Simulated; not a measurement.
# The cost of calculations on Si3NH8Br

Si3NH8Br (SMILES N[SiH2][SiH]([SiH3])Br) has 13 atoms, and is taken here as neutral and with spin multiplicity 1. A run at the CCSD(T)/def2-SVP level (140 basis functions) took 70 s, on 2 threads of an Intel Xeon at 2.5 GHz (Skylake/Cascade Lake). Every run below took under five minutes.

Neighbour distances include: Si–Br 2.27 Å, Si–Si 2.35 to 2.36 Å, Si–N 1.74 Å, Si–H 1.49 to 1.50 Å. Single points, run with an electronic-structure code. Each run used 2 threads of an Intel Xeon at 2.5 GHz (Skylake/Cascade Lake).

| Method | Basis | Energy (hartree) | Correlation energy (hartree) | Wall time | Notes |
| --- | --- | --- | --- | --- | --- |
| MP2 | def2-TZVPP (317 functions) | −3499.31658 | −0.86368 | 42 s | 25 frozen orbitals |
| CCSD(T) | def2-SVP (140 functions) | −3498.54235 | −0.78681 | 70 s | 25 frozen orbitals |

No cost ratio is given, since the runs differ in settings.

Another geometry was used too. Neighbour distances include: Si–Br 2.27 Å, Si–Si 2.32 Å, Si–N 1.72 Å, Si–H 1.46 to 1.48 Å. Single point, run with an electronic-structure code. Settings: def2-SVP (140 functions); no search from other starts. r²SCAN-D4 took 9.7 s on 2 threads of an Intel Xeon at 2.5 GHz (Skylake/Cascade Lake). Result: energy −3501.50703 hartree, HOMO–LUMO gap 4.72 eV.

The CCSD(T)/def2-SVP run was launched with `dft run input.yaml --threads 2 --pin off --max-ram 5220MiB --events-out events.jsonl --progress --plain --runs-dir runs`.

Each time is the wall time of a single run on a host shared with other jobs, which makes it rough. The times of the program are those of a development build of December 2026. Unless noted, its times include a search for a lower state from other starts. Results belong to these settings; their convergence is not shown here.
